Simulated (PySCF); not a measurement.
# Timings for C6H3Tl: revPBE, CAM-B3LYP and more

C6H3Tl has 10 atoms, and is taken here as neutral and with spin multiplicity 1. A run at the CAM-B3LYP level (125 basis functions) finished in 7.9 s in PySCF, on 2 threads of an Arm Neoverse V2, building on an earlier run. Every run below took under a minute.

Neighbour distances: Tl–C 2.13 Å, C–C 1.23 Å, C–H 1.08 Å. Single points with forces, run with PySCF 2.14.0. Settings: Tl def2-SVP with ECP60, C def2-SVP, H def2-SVP (125 functions); density fitting; started from an earlier run. Each run used 2 threads of an Arm Neoverse V2.
- revPBE: 6.0 s; energy −402.53110 hartree, HOMO–LUMO gap 3.99 eV, dipole 0.01 D
- M06-L: 10 s; energy −402.57790 hartree, HOMO–LUMO gap 4.46 eV, dipole 0.01 D
- r²SCAN: 9.9 s; energy −402.43292 hartree, HOMO–LUMO gap 4.38 eV, dipole 0.01 D
- CAM-B3LYP: 7.9 s; energy −402.32973 hartree, HOMO–LUMO gap 8.09 eV, dipole 0.01 D

No ratio to revPBE is drawn for M06-L, r²SCAN or CAM-B3LYP, because of a start from an earlier run.

The CAM-B3LYP run was launched with `OMP_NUM_THREADS=2 python run.py`.

Each time is the wall time of a single run on a shared host, where other jobs can slow it. The results hold for the settings shown, and need not be converged.
